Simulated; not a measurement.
What HF and r²SCAN cost for SiP2H2F

SiP2H2F (SMILES FP1[SiH2][P]1) has 6 atoms, and is taken here as neutral and with spin multiplicity 2. A run at the r²SCAN-D4/def2-SVP level (78 basis functions) took 2.8 s, on 1 thread of an Intel Xeon 6975P-C (Granite Rapids). Every run below took under ten seconds.

Neighbour distances: P–P 2.17 Å, Si–P 2.19 to 2.31 Å, P–F 1.66 Å, Si–H 1.46 Å. Single points, run with an electronic-structure code. Settings: unrestricted. Hardware for each run: 1 thread of an Intel Xeon 6975P-C (Granite Rapids).

Method     Basis                    Energy (hartree)  Wall time  Notes
r²SCAN-D4  def2-SVP (78 functions)  −1072.72112       2.8 s      no search from other starts
HF         STO-3G (34 functions)    −1058.57788       0.30 s

No ratio is drawn from the two times, since the runs differ in settings.

The r²SCAN-D4/def2-SVP run was launched with:
    dft run input.yaml --threads 1 --pin off --max-ram 2610MiB --events-out events.jsonl --progress --plain --runs-dir runs

Times are wall-clock times, each measured once on a shared host, where other jobs can slow it. The times of the program are those of a development build of December 2026. Unless noted, its times include a search for a lower state from other starts. Results belong to these settings; their convergence is not shown here.
